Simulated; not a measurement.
# How long does CCSD(T) take for GePNF2?

GePNF2 (SMILES F[P-][N+]#[Ge][F]) has 5 atoms, and is taken here as neutral and with spin multiplicity 1. A run at the CCSD(T)/def2-SVP level (92 basis functions) needed 6.3 s, on 1 thread of an Intel Xeon 6975P-C (Granite Rapids). Every run below took under ten seconds.

Neighbour distances: Ge–F 1.76 Å, Ge–N 1.83 Å, P–F 1.62 Å, P–N 1.53 Å. Single points, run with an electronic-structure code. Each one ran with 1 thread of an Intel Xeon 6975P-C (Granite Rapids).
- PBE0 (def2-TZVPD, 214 functions; also forces): 8.1 s; energy −2672.36122 hartree, HOMO–LUMO gap 5.38 eV, dipole 2.08 D
- MP2 (def2-TZVPP, 183 functions; 17 frozen orbitals): 5.1 s; energy −2670.69898 hartree, correlation energy −1.06265 hartree
- CCSD(T) (def2-SVP, 92 functions; 17 frozen orbitals): 6.3 s; energy −2669.79215 hartree, correlation energy −0.88102 hartree

No ratio to PBE0/def2-TZVPD is drawn for MP2/def2-TZVPP or CCSD(T)/def2-SVP, since the runs differ in settings.

Another geometry was used too. Neighbour distances: Ge–F 1.82 Å, Ge–N 1.81 Å, P–F 1.67 Å, P–N 1.52 Å. Single point, computed with an electronic-structure code. Settings: def2-SVP (92 functions); no search from other starts. r²SCAN-D4 took 1.3 s on 1 thread of an Intel Xeon 6975P-C (Granite Rapids). Result: energy −2672.14429 hartree, HOMO–LUMO gap 3.68 eV.

The CCSD(T)/def2-SVP run was launched with `dft run input.yaml --threads 1 --pin off --max-ram 2610MiB --events-out events.jsonl --progress --plain --runs-dir runs`.

Each time is the wall time of a single run on a shared host, where other jobs can slow it. The program was a development build of December 2026, and later builds may differ in speed. Unless noted, its times include a search for a lower state from other starts. Results belong to these settings; their convergence is not shown here.
